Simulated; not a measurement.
# Cu4H5 at 2 levels of theory: results, times and hardware

Cu4H5 has 9 atoms, and is taken here with a charge of +1 and with spin multiplicity 1. A run at the B2GP-PLYP/def2-mTZVP level (147 basis functions) needed 3.6 s, on 4 threads of an Arm Neoverse V1.

Neighbour distances: Cu–Cu 2.32 to 3.28 Å, Cu–H 1.65 to 1.84 Å. Single points, run with an electronic-structure code. Settings: def2-mTZVP (147 functions); no search from other starts. Each one ran with 4 threads of an Arm Neoverse V1.
- B3LYP-D3(BJ) (density fitting; also forces): 4.7 s; energy −6565.06991 hartree
- B2GP-PLYP (20 frozen orbitals): 3.6 s; energy −6563.30409 hartree

No cost ratio is given, since the runs differ in settings.

The B2GP-PLYP run was launched with `dft run in.yaml --threads 4 --pin off --events-out ev --progress --plain --max-ram 4787MiB`.

Each time is the wall time of a single run on a shared host, where other jobs can slow it. The times of the program are those of a development build of December 2026. Results belong to these settings; their convergence is not shown here.
